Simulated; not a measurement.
# CH3BOTe at 11 levels of theory: results, times and hardware

CH3BOTe (SMILES B1OC[Te]1) has 7 atoms, and is taken here as neutral and with spin multiplicity 1. A run at the CCSD(T)/def2-TZVPP level (185 basis functions) needed 80 s, on 2 threads of an Arm Neoverse V2. Every run below took under five minutes.

Neighbour distances include: C–Te 2.19 Å, B–Te 2.16 Å, C–O 1.42 Å, B–O 1.36 Å. Single points, computed with an electronic-structure code. Settings: core potential. Hardware for each run: 2 threads of an Arm Neoverse V2.

| Method | Basis | Energy (hartree) | Correlation energy (hartree) | HOMO–LUMO gap (eV) | Dipole (D) | Wall time | Notes |
| --- | --- | --- | --- | --- | --- | --- | --- |
| BLYP-D4 | def2-TZVPP (185 functions) | −408.00391 | – | 3.31 | – | 1.8 s |  |
| revPBE-D4 | def2-TZVPP (185 functions) | −408.10652 | – | 3.42 | – | 1.9 s |  |
| B97M-V | def2-TZVPP (185 functions) | −408.06126 | – | 3.78 | – | 10 s |  |
| r²SCAN-D4 | def2-TZVPP (185 functions) | −408.11361 | – | 3.79 | 1.11 | 4.8 s | also forces |
| HSE06-D4 | def2-TZVPP (185 functions) | −407.92833 | – | 4.47 | – | 2.6 s |  |
| LC-ωPBE | def2-TZVPP (185 functions) | −408.02122 | – | 9.84 | – | 2.3 s |  |
| PBE0-D4 | def2-TZVPP (185 functions) | −407.93755 | – | 5.23 | – | 2.4 s |  |
| PBE-QIDH | def2-TZVPP (185 functions) | −407.74856 | – | – | – | 5.5 s | 7 frozen orbitals |
| MP2 | def2-QZVPP (343 functions) | −407.40261 | −1.15976 | – | – | 14 s | 7 frozen orbitals |
| RPA@PBE | def2-TZVPP (185 functions) | −407.57649 | −1.39032 | – | – | 5.0 s | 7 frozen orbitals |
| CCSD(T) | def2-TZVPP (185 functions) | −407.22375 | −0.98920 | – | – | 80 s | 7 frozen orbitals |

With matching settings and hardware, PBE-QIDH/def2-TZVPP took about 3.1 times as long as BLYP-D4/def2-TZVPP, RPA@PBE/def2-TZVPP about 2.8 times and CCSD(T)/def2-TZVPP about 44 times. No ratio to BLYP-D4/def2-TZVPP is drawn for r²SCAN-D4/def2-TZVPP or MP2/def2-QZVPP, since the runs differ in settings.

The CCSD(T)/def2-TZVPP run was launched with `dft run in.yaml --threads 2 --pin off --events-out ev --progress --plain --max-ram 4352MiB`.

Each time is the wall time of a single run on a shared host, where other jobs can slow it. The times of the program are those of a development build of December 2026. Unless noted, its times include a search for a lower state from other starts. Results belong to these settings; their convergence is not shown here.
